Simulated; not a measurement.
# How long does CCSD(T) take for SiPH7O?

SiPH7O has 10 atoms, and is taken here as neutral and with spin multiplicity 1. A run at the CCSD(T)/def2-TZVPP level (213 basis functions) finished in 39 s, on 4 threads of an AMD EPYC 7R43 (Zen 3). Every run below took under a minute.

Neighbour distances: Si–O 1.65 Å, P–H 1.42 Å, Si–H 1.48 to 1.49 Å, O–H 0.96 Å. No bond of normal length joins SiH4O and PH3, which come within 3.13 Å. The geometry need not be a minimum. Single points, computed with an electronic-structure code. Hardware for each run: 4 threads of an AMD EPYC 7R43 (Zen 3).

| Method | Basis | Energy (hartree) | Correlation energy (hartree) | HOMO–LUMO gap (eV) | Wall time | Notes |
| --- | --- | --- | --- | --- | --- | --- |
| LDA | def2-TZVPP (213 functions) | −707.31085 | – | – | 1.1 s |  |
| PBE-D4 | def2-TZVPP (213 functions) | −709.94704 | – | – | 1.2 s |  |
| B97M-V | def2-TZVPP (213 functions) | −710.16491 | – | – | 6.5 s |  |
| r²SCAN-D4 | def2-TZVPP (213 functions) | −710.25542 | – | – | 2.6 s |  |
| HF | STO-3G (30 functions) | −700.39698 | – | – | 0.20 s |  |
| B3LYP-D4 | def2-TZVPP (213 functions) | −710.41318 | – | – | 1.6 s |  |
| PBE0-D4 | def2-TZVPP (213 functions) | −710.01254 | – | 7.60 | 2.1 s |  |
| ωB97M-V | def2-TZVPP (213 functions) | −710.26139 | – | – | 4.9 s |  |
| PBE-QIDH | def2-TZVPP (213 functions) | −709.83088 | – | – | 2.6 s | 11 frozen orbitals |
| MP2 | def2-QZVPP (407 functions) | −709.30937 | −0.59254 | – | 13 s | 11 frozen orbitals |
| RPA@PBE | def2-TZVPP (213 functions) | −709.63046 | −0.98273 | – | 3.0 s | 11 frozen orbitals |
| CCSD(T) | def2-TZVPP (213 functions) | −709.31517 | −0.62174 | – | 39 s | 11 frozen orbitals |

With matching settings and hardware, PBE-QIDH/def2-TZVPP took about 2.1 times as long as PBE-D4/def2-TZVPP, RPA@PBE/def2-TZVPP about 2.5 times and CCSD(T)/def2-TZVPP about 32 times. No ratio to PBE-D4/def2-TZVPP is drawn for MP2/def2-QZVPP, since the runs differ in settings.

The CCSD(T)/def2-TZVPP run was launched with `dft run in.yaml --threads 4 --pin off --events-out ev --progress --plain --max-ram 9574MiB`.

Times are wall-clock times, each measured once on a shared host, where other jobs can slow it. The program was a development build of December 2026, and later builds may differ in speed. Unless noted, its times include a search for a lower state from other starts. The results hold for the settings shown, and need not be converged.
